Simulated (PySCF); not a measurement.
# Timings for TmH2OF3: BP86 and r²SCAN

TmH2OF3 has 7 atoms, and is taken here as neutral and with spin multiplicity 1. A run at the r²SCAN level (99 basis functions) took 7.0 s in PySCF, on 2 threads of an Arm Neoverse V1, building on an earlier run. Every run below took under ten seconds.

Neighbour distances: Tm–F 1.99 to 2.00 Å, Tm–O 2.35 Å, O–H 0.97 Å. Single points with forces, computed with PySCF 2.14.0. Settings: Tm lcecp-1-SVP with ECP58, F def2-SVP, O def2-SVP, H def2-SVP (99 functions); density fitting; 12 f electrons in the core, outside the multiplicity; started from an earlier run. Hardware for each run: 2 threads of an Arm Neoverse V1.

| Method | Energy (hartree) | HOMO–LUMO gap (eV) | Dipole (D) | Wall time |
| --- | --- | --- | --- | --- |
| BP86 | −414.83967 | 5.90 | 6.53 | 5.6 s |
| r²SCAN | −414.64216 | 6.83 | 6.63 | 7.0 s |

No cost ratio is given, because of a start from an earlier run.

The r²SCAN run was launched with `OMP_NUM_THREADS=2 python run.py`.

Each time is the wall time of a single run on a shared host, where other jobs can slow it. The results hold for the settings shown, and need not be converged.
